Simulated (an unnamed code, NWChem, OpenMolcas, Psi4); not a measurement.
# C2H5NS: results and run times by method

C2H5NS (SMILES CC(=N)S) has 9 atoms, and is taken here as neutral and with spin multiplicity 1. A run at the CCSD(T)/cc-pVDZ level (85 basis functions) needed 20 s in the unnamed code, on 1 thread of an Arm Neoverse V1.

Neighbour distances include: C–S 1.78 Å, C–N 1.26 Å, C–C 1.49 Å, S–H 1.34 Å. Single points, computed with the unnamed code. Settings: cc-pVDZ (85 functions). Hardware for each run: 1 thread of an Arm Neoverse V1.

| Method | Energy (hartree) | Correlation energy (hartree) | HOMO–LUMO gap (eV) | Wall time | Notes |
| --- | --- | --- | --- | --- | --- |
| SVWN5 | −529.59828 | – | 5.07 | 4.5 s |  |
| revPBE | −532.05058 | – | 5.15 | 6.6 s |  |
| r²SCAN | −532.05577 | – | 5.60 | 13 s |  |
| HF | −530.62322 | – | 13.83 | 2.6 s |  |
| B3LYP | −532.17576 | – | 6.95 | 8.4 s |  |
| BHLYP | −532.07074 | – | 9.62 | 9.0 s |  |
| PBE0 | −531.86257 | – | 7.42 | 7.8 s |  |
| B2PLYP | −531.87197 | – | – | 12 s | 8 frozen orbitals |
| MP2 | −531.19864 | −0.57542 | – | 3.3 s | 8 frozen orbitals |
| RPA@PBE | −531.52053 | −0.93194 | – | 12 s | 8 frozen orbitals |
| CCSD(T) | −531.26315 | −0.63993 | – | 20 s | 8 frozen orbitals |

At the same numerical settings on the same kind of machine, B2PLYP took about 2.7 times as long as SVWN5, MP2 about 0.73 times and RPA@PBE about 2.6 times. A ratio under one can come from fewer iterations or a quieter host. No ratio to SVWN5 is drawn for CCSD(T), since the runs differ in settings. MP2 gives 90 % of the correlation energy of CCSD(T).

The geometry is the same as above. Single points, computed with Psi4 1.11. Settings: cc-pVDZ (85 functions).

| Method | Energy (hartree) | Correlation energy (hartree) | HOMO–LUMO gap (eV) | Dipole (D) | Hardware | Notes |
| --- | --- | --- | --- | --- | --- | --- |
| PBE | −531.81508 | – | 5.13 | 1.82 | 1 thread, AMD EPYC 7R43 (Zen 3) | also forces |
| HF | −530.62322 | – | 13.83 | 2.18 | 1 thread, Intel Xeon Platinum 8375C (Ice Lake) | also forces |
| ωB97M-V | −532.07211 | – | 11.73 | 1.91 | 1 thread, Intel Xeon Platinum 8488C (Sapphire Rapids) |  |
| DSD-PBEP86 | −531.54825 | – | – | – | 1 thread, Intel Xeon Platinum 8488C (Sapphire Rapids) | 8 frozen orbitals; density fitting for correlation |
| MP2 | −531.19864 | −0.57542 | – | – | 1 thread, Intel Xeon Platinum 8375C (Ice Lake) | 8 frozen orbitals |
| MP3 | −531.23436 | −0.61114 | – | – | 1 thread, Intel Xeon Platinum 8488C (Sapphire Rapids) | 8 frozen orbitals |
| CCSD | −531.24196 | −0.61873 | – | – | 1 thread, Intel Xeon Platinum 8375C (Ice Lake) | 8 frozen orbitals |

MP2 gives 93 % of the correlation energy of CCSD.

The geometry is the same as above. Single points, run with NWChem 7.3.0. Settings: cc-pVDZ (85 functions).

| Method | Energy (hartree) | Correlation energy (hartree) | HOMO–LUMO gap (eV) | Dipole (D) | Hardware | Notes |
| --- | --- | --- | --- | --- | --- | --- |
| PBE | −531.81508 | – | – | 1.82 | 1 thread, Intel Xeon Platinum 8375C (Ice Lake) | also forces |
| M06-L | −532.14701 | – | 5.65 | 1.94 | 1 thread, Intel Xeon Platinum 8259CL (Cascade Lake) | also forces |
| HF | −530.62322 | – | 13.83 | 2.18 | 1 thread, Intel Xeon Platinum 8488C (Sapphire Rapids) | also forces |
| B3LYP | −532.17576 | – | – | 1.88 | 1 thread, Intel Xeon Platinum 8259CL (Cascade Lake) | also forces |
| B2PLYP | −531.87197 | – | – | – | 1 thread, AMD EPYC 9R45 (Zen 5) | 8 frozen orbitals |
| MP2 | −531.19864 | −0.57542 | – | – | 1 thread, Intel Xeon Platinum 8488C (Sapphire Rapids) | 8 frozen orbitals; also forces |
| MP3 | −531.23436 | −0.61114 | – | – | 1 thread, AMD EPYC 9R45 (Zen 5) | 8 frozen orbitals |
| CCSD(T) | −531.26315 | −0.63993 | – | – | 1 thread, Intel Xeon Platinum 8488C (Sapphire Rapids) | 8 frozen orbitals |

MP2 gives 90 % of the correlation energy of CCSD(T).

The geometry is the same as above. Single points, run with OpenMolcas 26.06. Settings: cc-pVDZ (85 functions). Each one ran with 1 thread of an Arm Neoverse V1.

| Method | Energy (hartree) | Correlation energy (hartree) | HOMO–LUMO gap (eV) | Dipole (D) | Notes |
| --- | --- | --- | --- | --- | --- |
| PBE | −531.81508 | – | 5.13 | 1.82 | also forces |
| r²SCAN | −532.05574 | – | 5.59 | 1.95 | also forces |
| HF | −530.62322 | – | 13.83 | 2.18 | also forces |
| B3LYP | −532.17576 | – | 6.95 | 1.88 | also forces |
| B2PLYP | −531.87197 | – | – | – | 8 frozen orbitals |
| MP2 | −531.19864 | −0.57542 | – | – | 8 frozen orbitals |
| CCSD(T) | −531.26315 | −0.63993 | – | – | 8 frozen orbitals |

MP2 gives 90 % of the correlation energy of CCSD(T).

The CCSD(T) (unnamed code) run was launched with `dft run run.yaml --threads 1 --pin off --max-ram 3480MiB --events-out events.jsonl --progress --plain --runs-dir runs`.

Times are wall-clock times, each measured once on a host shared with other jobs, which makes it rough. The times of the unnamed code are those of a development build of December 2026. Unless noted, its times include a search for a lower state from other starts. Results belong to these settings; their convergence is not shown here.
